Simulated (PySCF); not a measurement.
# The cost of calculations on C4H11OS

C4H11OS (SMILES CC[S+](C)(C)=O) has 17 atoms, and is taken here with a charge of +1 and with spin multiplicity 1. An NMR calculation at the PBE0/pcSseg-1 level (164 basis functions) finished in 34 s in PySCF, on 1 thread of an Arm Neoverse N1. Every run below took under five minutes.

Neighbour distances: S–O 1.42 Å, C–S 1.80 to 1.82 Å, C–C 1.51 Å, C–H 1.08 to 1.09 Å. NMR calculations, computed with PySCF 2.14.0 (with in-house routines). Settings: density fitting. Each one ran with 1 thread of an Arm Neoverse N1.
- PBE0 (pcSseg-1, 164 functions; also field gradients): 34 s; mean C shielding 148.0 ppm, mean H shielding 28.66 ppm, HOMO–LUMO gap 9.46 eV
- WP04 (def2-TZVP, 258 functions): 63 s; mean C shielding 139.0 ppm, mean H shielding 29.26 ppm, HOMO–LUMO gap 8.31 eV

No cost ratio is given, since the runs differ in settings.

Another geometry was used too. Neighbour distances: S–O 1.46 Å, C–S 1.77 to 1.79 Å, C–C 1.52 Å, C–H 1.10 Å. NMR calculation, run with PySCF 2.14.0 (with in-house routines). Settings: pcSseg-1 (164 functions); density fitting. PBE took 42 s on 1 thread of an Intel Xeon Platinum 8259CL (Cascade Lake). Result: mean C shielding 143.5 ppm, mean H shielding 28.29 ppm, HOMO–LUMO gap 7.01 eV.

Each time is the wall time of a single run on a shared host, where other jobs can slow it. Results belong to these settings; their convergence is not shown here.
